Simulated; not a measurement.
# The cost of calculations on CHF2MgSi

CHF2MgSi has 6 atoms, and is taken here with a charge of −1 and with spin multiplicity 1. A run at the CCSD(T)/def2-SVPD level (119 basis functions) finished in 30 s, on 2 threads of an Intel Xeon at 2.5 GHz (Skylake/Cascade Lake). Every run below took under a minute.

Neighbour distances include: Mg–Si 2.96 Å, Mg–F 1.82 to 1.83 Å, Si–C 1.66 Å, Mg–C 2.24 Å. Single points, run with an electronic-structure code. Each one ran with 2 threads of an Intel Xeon at 2.5 GHz (Skylake/Cascade Lake).

| Method | Basis | Energy (hartree) | Correlation energy (hartree) | HOMO–LUMO gap (eV) | Wall time | Notes |
| --- | --- | --- | --- | --- | --- | --- |
| PBE0 | def2-TZVPD (204 functions) | −727.76132 | – | 5.12 | 11 s | also forces |
| MP2 | def2-TZVPPD (217 functions) | −727.10918 | −1.00703 | – | 11 s | 9 frozen orbitals |
| CCSD(T) | def2-SVPD (119 functions) | −726.39227 | −0.73587 | – | 30 s | 9 frozen orbitals |

No ratio to PBE0/def2-TZVPD is drawn for MP2/def2-TZVPPD or CCSD(T)/def2-SVPD, since the runs differ in settings.

Another geometry was used too. Neighbour distances include: Mg–Si 2.56 Å, Mg–F 1.82 Å, Si–C 1.72 Å, Mg–C 2.19 Å. Single point, run with an electronic-structure code. Settings: def2-SVPD (119 functions); no search from other starts. r²SCAN-D4 took 4.5 s on 2 threads of an Intel Xeon at 2.5 GHz (Skylake/Cascade Lake). Result: energy −727.60205 hartree.

The CCSD(T)/def2-SVPD run was launched with `dft run input.yaml --threads 2 --pin off --max-ram 4350MiB --events-out events.jsonl --progress --plain --runs-dir runs`.

Each time is the wall time of a single run on a shared host, where other jobs can slow it. The program was a development build of December 2026, and later builds may differ in speed. Unless noted, its times include a search for a lower state from other starts. The results hold for the settings shown, and need not be converged.
